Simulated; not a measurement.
# What PBE and PBE0 cost for C30H20F5O3PS

C30H20F5O3PS has 60 atoms, and is taken here with a charge of +1 and with spin multiplicity 2. A run at the PBE0-D4/def2-SVP level (668 basis functions) needed 58 s, on one NVIDIA H100 GPU and 2 threads of an AMD EPYC 7R13 (Zen 3). Every run below took under a minute.

Neighbour distances include: S–O 1.48 to 1.52 Å, C–S 1.85 Å, C–P 1.81 to 1.84 Å, C–F 1.34 Å. No bond of normal length joins C6F5O3S and C24H20P, which come within 1.94 Å. Single points, run with an electronic-structure code. Settings: def2-SVP (668 functions); unrestricted; no search from other starts; density fitting. Hardware for each run: one NVIDIA H100 GPU and 2 threads of an AMD EPYC 7R13 (Zen 3).

| Method | Energy (hartree) | Wall time | Notes |
| --- | --- | --- | --- |
| PBE-D4 | −2615.31546 | 29 s | started from an earlier run |
| PBE0-D4 | −2615.40598 | 58 s |  |
| r²SCANh-D4 | −2616.54747 | 43 s | started from an earlier run |

No ratio to PBE-D4 is drawn for PBE0-D4 or r²SCANh-D4, because of different settings or a start from an earlier run.

The PBE0-D4 run was launched with `dft run in.yaml --threads 2 --pin off --events-out ev --progress --plain --max-ram 32768MiB --backend cuda --devices 0, --max-vram 18GiB`.

Each time is the wall time of a single run on a shared host, where other jobs can slow it. Other jobs may have used the GPU too. The program was a development build of December 2026, and later builds may differ in speed. The results hold for the settings shown, and need not be converged.
